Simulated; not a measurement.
# SiH3SeSCl at 11 levels of theory: results, times and hardware

SiH3SeSCl (SMILES S[SiH](Cl)[SeH]) has 7 atoms, and is taken here as neutral and with spin multiplicity 1. A run at the CCSD(T)/def2-TZVPP level (216 basis functions) needed 1.7 min, on 4 threads of an Arm Neoverse V2.

Neighbour distances include: Si–Se 2.26 Å, Si–Cl 2.05 Å, Si–S 2.12 Å, Se–H 1.47 Å. Single points, run with an electronic-structure code. Each run used 4 threads of an Arm Neoverse V2.

| Method | Basis | Energy (hartree) | Correlation energy (hartree) | HOMO–LUMO gap (eV) | Dipole (D) | Wall time | Notes |
| --- | --- | --- | --- | --- | --- | --- | --- |
| LDA | def2-TZVPP (216 functions) | −3543.94135 | – | 4.71 | – | 1.1 s |  |
| BLYP-D4 | def2-TZVPP (216 functions) | −3551.43046 | – | 4.68 | – | 2.1 s |  |
| B97M-V | def2-TZVPP (216 functions) | −3550.66171 | – | 5.34 | – | 9.0 s |  |
| r²SCAN-D4 | def2-TZVPP (216 functions) | −3551.30242 | – | 5.29 | 1.37 | 5.5 s | also forces |
| HSE06-D4 | def2-TZVPP (216 functions) | −3550.68684 | – | 6.02 | – | 4.2 s |  |
| PBE0-D4 | def2-TZVPP (216 functions) | −3550.70583 | – | 6.79 | – | 3.7 s |  |
| ωB97X-V | def2-TZVPP (216 functions) | −3550.99743 | – | 11.21 | – | 9.0 s |  |
| PBE-QIDH | def2-TZVPP (216 functions) | −3550.12902 | – | – | – | 5.5 s | 24 frozen orbitals |
| MP2 | def2-QZVPP (389 functions) | −3548.89736 | −1.11095 | – | – | 18 s | 24 frozen orbitals |
| RPA@PBE | def2-TZVPP (216 functions) | −3548.89321 | −1.24733 | – | – | 4.2 s | 24 frozen orbitals |
| CCSD(T) | def2-TZVPP (216 functions) | −3548.54969 | −0.84357 | – | – | 1.7 min | 24 frozen orbitals |

On like hardware and at like settings, PBE-QIDH/def2-TZVPP took about 4.8 times as long as LDA/def2-TZVPP, RPA@PBE/def2-TZVPP about 3.7 times and CCSD(T)/def2-TZVPP about 87 times. No ratio to LDA/def2-TZVPP is drawn for r²SCAN-D4/def2-TZVPP or MP2/def2-QZVPP, since the runs differ in settings.

The CCSD(T)/def2-TZVPP run was launched with `dft run in.yaml --threads 4 --pin off --events-out ev --progress --plain --max-ram 10444MiB`.

Each time is the wall time of a single run on a shared host, where other jobs can slow it. The times of the program are those of a development build of December 2026. Unless noted, its times include a search for a lower state from other starts. Results belong to these settings; their convergence is not shown here.
